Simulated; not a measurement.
# C2H10GeO2Si: results and run times by method

C2H10GeO2Si (SMILES CO[SiH](O)[CH2][GeH3]) has 16 atoms, and is taken here as neutral and with spin multiplicity 1. A run at the CCSD(T)/def2-SVP level (156 basis functions) finished in 71 s, on 2 threads of an Intel Xeon at 2.7 GHz. Every run below took under five minutes.

Neighbour distances include: Ge–C 1.98 Å, Si–O 1.67 Å, Si–C 1.87 Å, C–O 1.41 Å. Single points, run with an electronic-structure code. Each one ran with 2 threads of an Intel Xeon at 2.7 GHz.

| Method | Basis | Energy (hartree) | Correlation energy (hartree) | Wall time | Notes |
| --- | --- | --- | --- | --- | --- |
| MP2 | def2-TZVPP (354 functions) | −2597.00886 | −1.21562 | 20 s | 18 frozen orbitals |
| CCSD(T) | def2-SVP (156 functions) | −2596.21374 | −1.07450 | 71 s | 18 frozen orbitals |

No ratio is drawn from the two times, since the runs differ in settings.

Another geometry was used too. Neighbour distances include: Ge–C 1.97 Å, Si–O 1.63 to 1.64 Å, Si–C 1.89 Å, C–O 1.40 Å. Single point, run with an electronic-structure code. Settings: def2-SVP (156 functions); no search from other starts. r²SCAN-D4 took 3.3 s on 2 threads of an Intel Xeon at 2.7 GHz. Result: energy −2598.56130 hartree.

The CCSD(T)/def2-SVP run was launched with `dft run input.yaml --threads 2 --pin off --max-ram 5220MiB --events-out events.jsonl --progress --plain --runs-dir runs`.

Times are wall-clock times, each measured once on a shared host, where other jobs can slow it. The times of the program are those of a development build of December 2026. Unless noted, its times include a search for a lower state from other starts. Results belong to these settings; their convergence is not shown here.
